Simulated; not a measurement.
# Cs2SnBr6: results and run times by method

The system is a crystal of composition Cs2SnBr6. A run at the HSE06 level (9 atoms, 3×3×3 k mesh) finished in 14 s, on 8 threads of an Intel Xeon Platinum 8488C (Sapphire Rapids). Every run below took under a minute.

Cell: 9 atoms, space group Fm-3m, edges of 7.655 Å, angles of 60°, 35.25 Å³ per atom. Single points with populations and field gradients, computed with an electronic-structure code. Settings: no spin polarisation.

| Method | Basis | k mesh | Gap (eV) | Wall time | Hardware | Notes |
| --- | --- | --- | --- | --- | --- | --- |
| PBE | PAW (an earlier set), 420 eV | 4×4×4 | 1.22 | 2.8 s | 8 threads, Intel Xeon Platinum 8488C (Sapphire Rapids) |  |
| r²SCAN | PAW, 500 eV | 4×4×4 | 1.58 | 4.1 s | 4 threads, AMD EPYC 9R14 (Zen 4) | also fields on a grid |
| HSE06 | PAW (an earlier set), 420 eV | 3×3×3 | 2.24 | 14 s | 8 threads, Intel Xeon Platinum 8488C (Sapphire Rapids) | also fields on a grid |

No ratio to PBE is drawn for r²SCAN or HSE06, since the runs differ in hardware or settings.

The HSE06 run was launched with `dft run input.yaml --threads 8 --pin off --max-ram 32768MiB --backend cpu --events-out ev --progress --plain --runs-dir out`.

Each time is the wall time of a single run on a host shared with other jobs, which makes it rough. The program was a development build of December 2026, and later builds may differ in speed. Gaps are read on the k mesh, which can miss the band edges. Results belong to these settings; their convergence is not shown here.
